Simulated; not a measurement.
How long does r²SCAN take for CrFe2O3?

The system is a crystal of composition CrFe2O3. A run at the r²SCAN level (6 atoms, 12×12×4 k mesh) finished in 4.0 min, on 1 thread of an Intel Xeon 6975P-C (Granite Rapids). Every run below took under five minutes.

Cell: 6 atoms, space group P4mm, edges of 2.799, 2.799 and 9.195 Å, angles of 90°, 12.00 Å³ per atom. Single points with forces, stress and populations, run with an electronic-structure code. Settings: a 12×12×4 k mesh; spin-polarised. Each run used 1 thread of an Intel Xeon 6975P-C (Granite Rapids).

Method  Basis        Gap (eV)  Pressure (GPa)  Net moment (μB)  Wall time  Notes
PBE     PAW, 420 eV  none      0.0             3.77             2.8 min    also bands on a path, DOS, Bader charges and fields on a grid
r²SCAN  PAW, 500 eV  none      −0.6            4.14             4.0 min

No cost ratio is given, since the runs differ in settings.

The r²SCAN run was launched with:
    dft run input.yaml --threads 1 --pin off --max-ram 2560MiB --backend cpu --events-out ev --progress --plain --runs-dir out

Times are wall-clock times, each measured once on a host shared with other jobs, which makes it rough. The program was a development build of December 2026, and later builds may differ in speed. With spin, its times can include a search for a lower state. Some runs may not have reached the lowest state. Results belong to these settings; their convergence is not shown here.
